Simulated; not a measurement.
# The cost of calculations on BSiOBr

BSiOBr (SMILES [Si]O[B]Br) has 4 atoms, and is taken here as neutral and with spin multiplicity 3, which need not be its ground state. A run at the r²SCAN-D4/def2-SVP level (78 basis functions) needed 2.5 s, on 1 thread of an Intel Xeon Platinum 8375C (Ice Lake). Every run below took under ten seconds.

Neighbour distances: B–Br 1.92 Å, Si–O 1.64 Å, B–O 1.28 Å. Single points, computed with an electronic-structure code. Settings: unrestricted. Hardware for each run: 1 thread of an Intel Xeon Platinum 8375C (Ice Lake).
- r²SCAN-D4 (def2-SVP, 78 functions; no search from other starts): 2.5 s; energy −2963.13704 hartree
- HF (STO-3G, 37 functions): 1.7 s; energy −2928.47878 hartree

No ratio is drawn from the two times, since the runs differ in settings.

The r²SCAN-D4/def2-SVP run was launched with `dft run input.yaml --threads 1 --pin off --max-ram 2610MiB --events-out events.jsonl --progress --plain --runs-dir runs`.

Each time is the wall time of a single run on a shared host, where other jobs can slow it. The program was a development build of December 2026, and later builds may differ in speed. Unless noted, its times include a search for a lower state from other starts. The results hold for the settings shown, and need not be converged.
